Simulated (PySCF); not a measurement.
# CH8F2O2Si3 at 2 levels of theory: results, times and hardware

CH8F2O2Si3 (SMILES FC(F)[SiH2]O[SiH2]O[SiH3]) has 16 atoms, and is taken here as neutral and with spin multiplicity 1. A TDDFT calculation at the PBE0/def2-SVPD level (248 basis functions) finished in 45 s in PySCF, on 1 thread of an Arm Neoverse V2. Every run below took under a minute.

Neighbour distances include: Si–O 1.61 to 1.63 Å, Si–C 1.94 Å, C–F 1.37 Å, Si–H 1.45 to 1.47 Å. TDDFT calculations with polarisability, computed with PySCF 2.14.0 (with in-house routines). Settings: def2-SVPD (248 functions); density fitting. Hardware for each run: 1 thread of an Arm Neoverse V2.

| Method | Lowest singlet excitation (eV) | HOMO–LUMO gap (eV) | Wall time | Notes |
| --- | --- | --- | --- | --- |
| PBE | 6.08 | 6.02 | 31 s | 6 singlets and 5 triplets; continuum solvent, benzene |
| PBE0 | 7.04 | 8.32 | 45 s | 6 singlets and 2 triplets |

No ratio is drawn from the two times, since the runs differ in settings.

Times are wall-clock times, each measured once on a shared host, where other jobs can slow it. The results hold for the settings shown, and need not be converged.
